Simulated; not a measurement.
# C4H7Ga at 11 levels of theory: results, times and hardware

C4H7Ga (SMILES C=C=[C](C)[GaH2]) has 12 atoms, and is taken here as neutral and with spin multiplicity 1. A run at the CCSD(T)/def2-TZVPP level (270 basis functions) took 4.9 min, on 4 threads of an Arm Neoverse V2.

Neighbour distances: Ga–C 1.96 Å, C–C 1.30 to 1.51 Å, Ga–H 1.56 to 1.57 Å, C–H 1.08 to 1.09 Å. Single points, run with an electronic-structure code. Each one ran with 4 threads of an Arm Neoverse V2.

| Method | Basis | Energy (hartree) | Correlation energy (hartree) | HOMO–LUMO gap (eV) | Dipole (D) | Wall time | Notes |
| --- | --- | --- | --- | --- | --- | --- | --- |
| LDA | def2-TZVPP (270 functions) | −2076.96337 | – | 3.42 | – | 1.6 s |  |
| revPBE-D4 | def2-TZVPP (270 functions) | −2081.31820 | – | 3.54 | – | 2.7 s |  |
| B97M-V | def2-TZVPP (270 functions) | −2081.11601 | – | 3.80 | – | 13 s |  |
| r²SCAN-D4 | def2-TZVPP (270 functions) | −2081.36728 | – | 3.93 | 0.69 | 6.5 s | also forces |
| CAM-B3LYP-D4 | def2-TZVPP (270 functions) | −2081.50659 | – | 7.55 | – | 4.8 s |  |
| HSE06-D4 | def2-TZVPP (270 functions) | −2081.01982 | – | 4.62 | – | 4.4 s |  |
| PBE0-D4 | def2-TZVPP (270 functions) | −2081.03045 | – | 5.38 | – | 4.0 s |  |
| B2PLYP | def2-TZVPP (270 functions) | −2080.96092 | – | – | – | 8.0 s | 13 frozen orbitals |
| MP2 | def2-QZVPP (527 functions) | −2079.99258 | −1.16592 | – | – | 34 s | 13 frozen orbitals |
| RPA@PBE | def2-TZVPP (270 functions) | −2080.15029 | −1.43951 | – | – | 7.0 s | 13 frozen orbitals |
| CCSD(T) | def2-TZVPP (270 functions) | −2079.73346 | −0.95404 | – | – | 4.9 min | 13 frozen orbitals |

On like hardware and at like settings, B2PLYP/def2-TZVPP took about 5.0 times as long as LDA/def2-TZVPP, RPA@PBE/def2-TZVPP about 4.4 times and CCSD(T)/def2-TZVPP about 180 times. No ratio to LDA/def2-TZVPP is drawn for r²SCAN-D4/def2-TZVPP or MP2/def2-QZVPP, since the runs differ in settings.

The CCSD(T)/def2-TZVPP run was launched with `dft run in.yaml --threads 4 --pin off --events-out ev --progress --plain --max-ram 10444MiB`.

Times are wall-clock times, each measured once on a shared host, where other jobs can slow it. The times of the program are those of a development build of December 2026. Unless noted, its times include a search for a lower state from other starts. Results belong to these settings; their convergence is not shown here.
